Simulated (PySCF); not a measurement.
# The cost of calculations on C3H9F2NSi2

C3H9F2NSi2 (SMILES FCC1C[SiH](F)N[SiH2]1) has 17 atoms, and is taken here as neutral and with spin multiplicity 1. An NMR calculation at the PBE0/pcSseg-1 level (195 basis functions) took 30 s in PySCF, on 1 thread of an Arm Neoverse V1.

Neighbour distances include: Si–F 1.62 Å, Si–N 1.72 to 1.74 Å, Si–C 1.89 to 1.91 Å, C–F 1.38 Å. NMR calculations, computed with PySCF 2.14.0 (with in-house routines). Settings: density fitting.
- OLYP (6-311G**, 214 functions): 2.3 min on 1 thread of an Intel Xeon at 2.5 GHz; mean C shielding 142.6 ppm, mean H shielding 28.69 ppm, HOMO–LUMO gap 5.85 eV
- PBE0 (pcSseg-1, 195 functions; also field gradients): 30 s on 1 thread of an Arm Neoverse V1; mean C shielding 143.1 ppm, mean H shielding 28.42 ppm, HOMO–LUMO gap 8.19 eV

No ratio is drawn from the two times, since the runs differ in hardware and settings.

Times are wall-clock times, each measured once on a host shared with other jobs, which makes it rough. The results hold for the settings shown, and need not be converged.
